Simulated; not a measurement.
# How long does HSE06 take for Si23BiHO48?

The system is a supercell of composition Si23BiHO48 with a charge of +1 per cell. A run at the HSE06 level (73 atoms, 1×1×1 shifted k mesh) needed 9.1 min, on 8 threads of an Arm Neoverse V2. Every run below took under ten minutes.

Starting cell: 73 atoms, edges of 9.902, 9.902 and 10.886 Å, angles of 90°, 90° and 120°, 12.66 Å³ per atom. Relaxation of the atoms, computed with an electronic-structure code. Further output: populations. Settings: plane waves to 420 eV with PAW; a 1×1×1 shifted k mesh; spin-polarised; symmetry off. PBEsol took 5.0 min on 8 threads of an Arm Neoverse V2. Result: gap 0.52 eV, net moment 1.00 μB.

Cell: 73 atoms, edges of 9.902, 9.902 and 10.886 Å, angles of 90°, 90° and 120°, 12.66 Å³ per atom. Its atoms' positions may differ from those above. Single point with forces, populations and analysis of states, computed with an electronic-structure code. Settings: plane waves to 420 eV with PAW; a 1×1×1 shifted k mesh; spin-polarised; symmetry off. HSE06 took 9.1 min on 8 threads of an Arm Neoverse V2. Result: gap 1.81 eV, largest force 0.749 eV/Å, net moment 1.00 μB.

The forces show that the atoms are well away from equilibrium.

The HSE06 run was launched with `dft run in.yaml --threads 8 --pin off --max-ram 15200MiB --runs-dir r --events-out ev --progress --plain`.

Each time is the wall time of a single run on a host shared with other jobs, which makes it rough. The times of the program are those of a development build of December 2026. With spin, its times can include a search for a lower state. Gaps lie between the cell's highest filled and lowest empty level on the k mesh. The 1×1×1 mesh is coarse, and a denser one would cost more. Results belong to these settings; their convergence is not shown here.
